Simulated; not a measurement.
# CH3BS2 at 6 levels of theory: results, times and hardware

CH3BS2 has 7 atoms, and is taken here as neutral and with spin multiplicity 1. A run at the CCSD(T)/def2-TZVPP level (188 basis functions) finished in 56 s, on 2 threads of an Arm Neoverse V1. Every run below took under a minute.

Neighbour distances: C–S 1.65 Å, B–S 1.74 Å, B–C 1.32 Å, S–H 1.35 to 1.37 Å. Single points, computed with an electronic-structure code. Settings: def2-TZVPP (188 functions). Each one ran with 2 threads of an Arm Neoverse V1.
- PBE-D4: 2.3 s; energy −860.64223 hartree
- r²SCAN-D4: 5.0 s; energy −860.97087 hartree
- B3LYP-D4: 3.2 s; energy −861.11300 hartree
- PBE0-D4: 3.4 s; energy −860.70317 hartree, HOMO–LUMO gap 3.99 eV
- ωB97M-V: 11 s; energy −860.97731 hartree
- CCSD(T) (12 frozen orbitals): 56 s; energy −859.95158 hartree, correlation energy −0.70326 hartree

At the same numerical settings on the same kind of machine, r²SCAN-D4 took about 2.1 times as long as PBE-D4, ωB97M-V about 4.8 times and CCSD(T) about 24 times.

The CCSD(T) run was launched with `dft run in.yaml --threads 2 --pin off --events-out ev --progress --plain --max-ram 4352MiB`.

Times are wall-clock times, each measured once on a shared host, where other jobs can slow it. The program was a development build of December 2026, and later builds may differ in speed. Unless noted, its times include a search for a lower state from other starts. Results belong to these settings; their convergence is not shown here.
